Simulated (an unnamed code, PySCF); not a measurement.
# The cost of calculations on C2H10F2Si3

C2H10F2Si3 (SMILES FC(F)C[SiH]([SiH3])[SiH3]) has 17 atoms, and is taken here as neutral and with spin multiplicity 1. A run at the CCSD(T)/def2-SVP level (160 basis functions) took 56 s in the unnamed code, on 4 threads of an Arm Neoverse V1.

Neighbour distances include: Si–Si 2.35 Å, Si–C 1.93 Å, C–F 1.37 to 1.38 Å, C–C 1.51 Å. Single points, run with the unnamed code. Hardware for each run: 4 threads of an Arm Neoverse V1.

| Method | Basis | Energy (hartree) | Correlation energy (hartree) | Wall time | Notes |
| --- | --- | --- | --- | --- | --- |
| MP2 | def2-TZVPP (390 functions) | −1148.59601 | −1.21595 | 18 s | 19 frozen orbitals |
| CCSD(T) | def2-SVP (160 functions) | −1147.80185 | −1.06371 | 56 s | 19 frozen orbitals |

No ratio is drawn from the two times, since the runs differ in settings.

Another geometry was used too. Neighbour distances include: Si–Si 2.33 Å, Si–C 1.94 Å, C–F 1.36 Å, C–C 1.50 Å. NMR calculation with field gradients and fields on a grid, computed with PySCF 2.14.0 (with in-house routines). Settings: pcSseg-1 (190 functions); density fitting; PBE0. Result: mean C shielding 113.0 ppm, mean H shielding 28.22 ppm, HOMO–LUMO gap 7.68 eV.

Another geometry was used too. Neighbour distances include: Si–Si 2.33 Å, Si–C 1.93 Å, C–F 1.36 Å, C–C 1.50 Å. Single point, computed with the unnamed code. Settings: def2-SVP (160 functions); no search from other starts. r²SCAN-D4 took 3.0 s on 4 threads of an Arm Neoverse V1. Result: energy −1149.68902 hartree.

The CCSD(T)/def2-SVP run was launched with `dft run input.yaml --threads 4 --pin off --max-ram 7830MiB --events-out events.jsonl --progress --plain --runs-dir runs`.

Each time is the wall time of a single run on a shared host, where other jobs can slow it. The unnamed code was a development build of December 2026, and later builds may differ in speed. Unless noted, its times include a search for a lower state from other starts. The results hold for the settings shown, and need not be converged.
